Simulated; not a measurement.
What PBE and r²SCAN cost for KNbF6

The system is a crystal of composition KNbF6. A run at the r²SCAN level (16 atoms, 5×5×3 k mesh) finished in 49 s, on 1 thread of an Intel Xeon Platinum 8488C (Sapphire Rapids). Every run below took under a minute.

Cell: 16 atoms, space group P-4c2, edges of 5.353, 5.353 and 10.060 Å, angles of 90°, 18.02 Å³ per atom. Single points with forces, stress, populations and field gradients, run with an electronic-structure code. Settings: a 5×5×3 k mesh; no spin polarisation. Hardware for each run: 1 thread of an Intel Xeon Platinum 8488C (Sapphire Rapids).

Method  Basis        Gap (eV)  Pressure (GPa)  Largest force (eV/Å)  Wall time  Notes
PBE     PAW, 420 eV  5.21      −2.6            0.688                 37 s       also fields on a grid
r²SCAN  PAW, 500 eV  5.70      −5.2            0.995                 49 s

No ratio is drawn from the two times, since the runs differ in settings. The forces show that the atoms are well away from equilibrium.

The r²SCAN run was launched with:
    dft run input.yaml --threads 1 --pin off --max-ram 2560MiB --backend cpu --events-out ev --progress --plain --runs-dir out

Each time is the wall time of a single run on a host shared with other jobs, which makes it rough. The program was a development build of December 2026, and later builds may differ in speed. Gaps are read on the k mesh, which can miss the band edges. Results belong to these settings; their convergence is not shown here.
